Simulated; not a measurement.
# How long does CCSD(T) take for CH7ClSiSn?

CH7ClSiSn (SMILES ClC[SiH2][SnH3]) has 11 atoms, and is taken here as neutral and with spin multiplicity 1. A run at the CCSD(T)/def2-TZVPP level (263 basis functions) took 2.9 min, on 4 threads of an Arm Neoverse V2. Every run below took under five minutes.

Neighbour distances include: Sn–Si 2.56 Å, C–Cl 1.79 Å, Si–C 1.89 Å, Sn–H 1.70 to 1.71 Å. Single points, computed with an electronic-structure code. Settings: core potential. Each run used 4 threads of an Arm Neoverse V2.

| Method | Basis | Energy (hartree) | Correlation energy (hartree) | HOMO–LUMO gap (eV) | Dipole (D) | Wall time | Notes |
| --- | --- | --- | --- | --- | --- | --- | --- |
| PBE-D4 | def2-TZVPP (263 functions) | −1005.93023 | – | 5.66 | 1.55 | 2.4 s | also forces |
| r²SCAN-D4 | def2-TZVPP (263 functions) | −1006.32794 | – | 6.22 | 1.65 | 5.5 s | also forces |
| B3LYP-D4 | def2-TZVPP (263 functions) | −1006.46268 | – | 7.19 | 1.65 | 5.5 s | also forces |
| PBE0-D4 | def2-TZVPP (263 functions) | −1006.01820 | – | 7.61 | – | 3.2 s |  |
| ωB97X-V | def2-TZVPP (263 functions) | −1006.18990 | – | 11.75 | – | 8.0 s |  |
| B2PLYP | def2-TZVPP (263 functions) | −1005.82202 | – | – | – | 5.5 s | 15 frozen orbitals |
| MP2 | def2-QZVPP (489 functions) | −1004.85385 | −1.08209 | – | – | 19 s | 15 frozen orbitals |
| CCSD(T) | def2-TZVPP (263 functions) | −1004.66152 | −0.91505 | – | – | 2.9 min | 15 frozen orbitals |

At the same numerical settings on the same kind of machine, r²SCAN-D4/def2-TZVPP took about 2.3 times as long as PBE-D4/def2-TZVPP, and B3LYP-D4/def2-TZVPP about 2.3 times. No ratio to PBE-D4/def2-TZVPP is drawn for the other higher levels, since the runs differ in settings.

The CCSD(T)/def2-TZVPP run was launched with `dft run in.yaml --threads 4 --pin off --events-out ev --progress --plain --max-ram 10444MiB`.

Each time is the wall time of a single run on a shared host, where other jobs can slow it. The times of the program are those of a development build of December 2026. Unless noted, its times include a search for a lower state from other starts. The results hold for the settings shown, and need not be converged.
